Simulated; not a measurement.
# Timings for CH3CuGeSi: HF and r²SCAN

CH3CuGeSi has 7 atoms, and is taken here as neutral and with spin multiplicity 1. A run at the r²SCAN-D4/def2-SVP level (110 basis functions) took 1.7 s, on 2 threads of an Intel Xeon 6975P-C (Granite Rapids).

Neighbour distances include: Ge–Si 2.47 Å, Cu–Si 2.27 Å, Ge–C 2.03 Å, Si–C 1.92 Å. Single points, computed with an electronic-structure code. Each one ran with 2 threads of an Intel Xeon 6975P-C (Granite Rapids).

| Method | Basis | Energy (hartree) | HOMO–LUMO gap (eV) | Wall time | Notes |
| --- | --- | --- | --- | --- | --- |
| r²SCAN-D4 | def2-SVP (110 functions) | −4046.13309 | 0.29 | 1.7 s | no search from other starts |
| HF | STO-3G (53 functions) | −3996.69623 | – | 1.7 s |  |

No ratio is drawn from the two times, since the runs differ in settings.

The r²SCAN-D4/def2-SVP run was launched with `dft run input.yaml --threads 2 --pin off --max-ram 4350MiB --events-out events.jsonl --progress --plain --runs-dir runs`.

Times are wall-clock times, each measured once on a host shared with other jobs, which makes it rough. The times of the program are those of a development build of December 2026. Unless noted, its times include a search for a lower state from other starts. The results hold for the settings shown, and need not be converged.
